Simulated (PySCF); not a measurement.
How long does PBE0 take for C2H10AsOPSi?

C2H10AsOPSi (SMILES CCO[SiH](P)[AsH2]) has 16 atoms, and is taken here as neutral and with spin multiplicity 1. An NMR calculation at the PBE0/pcSseg-1 level (190 basis functions) took 43 s in PySCF, on 1 thread of an Intel Xeon Platinum 8488C (Sapphire Rapids).

Neighbour distances include: Si–As 2.32 Å, Si–P 2.26 Å, Si–O 1.63 Å, C–O 1.40 Å. NMR calculations with field gradients, computed with PySCF 2.14.0 (with in-house routines). Settings: density fitting. Each one ran with 1 thread of an Intel Xeon Platinum 8488C (Sapphire Rapids).

Method     Basis                     Mean C shielding (ppm)  Mean H shielding (ppm)  HOMO–LUMO gap (eV)  Wall time  Notes
BHandHLYP  pcseg-1 (155 functions)   153.9                   29.58                   9.04                29 s       continuum solvent, chloroform
PBE0       pcSseg-1 (190 functions)  144.0                   29.29                   7.04                43 s       also fields on a grid
WP04       pcSseg-0 (98 functions)   138.9                   31.25                   6.12                12 s

No ratio to BHandHLYP/pcseg-1 is drawn for PBE0/pcSseg-1 or WP04/pcSseg-0, since the runs differ in settings.

Times are wall-clock times, each measured once on a host shared with other jobs, which makes it rough. The results hold for the settings shown, and need not be converged.
